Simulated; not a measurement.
# The cost of calculations on BSiH5OF

BSiH5OF (SMILES FB[OH+][SiH3]) has 9 atoms, and is taken here with a charge of +1 and with spin multiplicity 1. A run at the CCSD(T)/def2-TZVP level (160 basis functions) needed 10 s, on 2 threads of an Intel Xeon 6975P-C (Granite Rapids). Every run below took under a minute.

Neighbour distances include: Si–O 1.88 Å, B–F 1.29 Å, B–O 1.43 Å, Si–H 1.48 Å. Single points, run with an electronic-structure code. Each one ran with 2 threads of an Intel Xeon 6975P-C (Granite Rapids).
- PBE0 (def2-TZVPD, 205 functions; also forces): 3.9 s; energy −491.99445 hartree, HOMO–LUMO gap 9.28 eV
- CCSD(T) (def2-TZVP, 160 functions; 8 frozen orbitals): 10 s; energy −491.53221 hartree, correlation energy −0.74194 hartree

No ratio is drawn from the two times, since the runs differ in settings.

Another geometry was used too. Neighbour distances include: Si–O 1.93 Å, B–F 1.29 Å, B–O 1.38 Å, Si–H 1.45 to 1.46 Å. Single point, computed with an electronic-structure code. Settings: def2-SVP (85 functions); no search from other starts. r²SCAN-D4 took 0.91 s on 2 threads of an Intel Xeon 6975P-C (Granite Rapids). Result: energy −491.85645 hartree, HOMO–LUMO gap 7.72 eV.

The CCSD(T)/def2-TZVP run was launched with `dft run input.yaml --threads 2 --pin off --max-ram 4350MiB --events-out events.jsonl --progress --plain --runs-dir runs`.

Each time is the wall time of a single run on a shared host, where other jobs can slow it. The program was a development build of December 2026, and later builds may differ in speed. Unless noted, its times include a search for a lower state from other starts. Results belong to these settings; their convergence is not shown here.
